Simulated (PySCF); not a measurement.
Timings for C2H9BN2: ωB97X-D and PBE0

C2H9BN2 (SMILES CN=C[BH2-][NH3+]) has 14 atoms, and is taken here as neutral and with spin multiplicity 1. A TDDFT calculation at the PBE0/def2-SVPD level (172 basis functions) finished in 19 s in PySCF, on 1 thread of an Arm Neoverse V1. Every run below took under a minute.

Neighbour distances include: C–N 1.27 to 1.44 Å, B–N 1.65 Å, B–C 1.60 Å, N–H 1.01 Å. TDDFT calculations with polarisability, run with PySCF 2.14.0 (with in-house routines). Settings: density fitting. Hardware for each run: 1 thread of an Arm Neoverse V1.

Method   Basis                      Lowest singlet excitation (eV)  HOMO–LUMO gap (eV)  Wall time  Notes
PBE0     def2-SVPD (172 functions)  4.33                            5.33                19 s       6 singlets and 2 triplets
ωB97X-D  3-21G (63 functions)       4.43                            10.12               5.0 s      3 singlets and 2 triplets

No cost ratio is given, since the runs differ in settings.

Each time is the wall time of a single run on a shared host, where other jobs can slow it. The results hold for the settings shown, and need not be converged.
